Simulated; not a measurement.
# Timings for C2H7NaSi: r²SCAN, CCSD(T) and more

C2H7NaSi (SMILES CC[SiH2][Na]) has 11 atoms, and is taken here as neutral and with spin multiplicity 1. A run at the CCSD(T)/def2-SVP level (96 basis functions) took 13 s, on 1 thread of an Arm Neoverse V2. Every run below took under a minute.

Neighbour distances include: Na–Si 2.77 Å, Si–C 1.93 Å, C–C 1.54 Å, Si–H 1.51 Å. Single points, run with an electronic-structure code. Each run used 1 thread of an Arm Neoverse V2.
- MP2 (def2-TZVPP, 234 functions; 8 frozen orbitals): 9.6 s; energy −531.28031 hartree, correlation energy −0.66418 hartree
- CCSD(T) (def2-SVP, 96 functions; 8 frozen orbitals): 13 s; energy −530.84235 hartree, correlation energy −0.47272 hartree

No ratio is drawn from the two times, since the runs differ in settings.

Another geometry was used too. Neighbour distances include: Na–Si 2.75 Å, Si–C 1.91 Å, C–C 1.52 Å, Si–H 1.48 Å. Single point, run with an electronic-structure code. Settings: def2-SVP (96 functions); no search from other starts. r²SCAN-D4 took 4.5 s on 1 thread of an Arm Neoverse V2. Result: energy −531.87303 hartree.

The CCSD(T)/def2-SVP run was launched with `dft run input.yaml --threads 1 --pin off --max-ram 2610MiB --events-out events.jsonl --progress --plain --runs-dir runs`.

Each time is the wall time of a single run on a host shared with other jobs, which makes it rough. The times of the program are those of a development build of December 2026. Unless noted, its times include a search for a lower state from other starts. The results hold for the settings shown, and need not be converged.
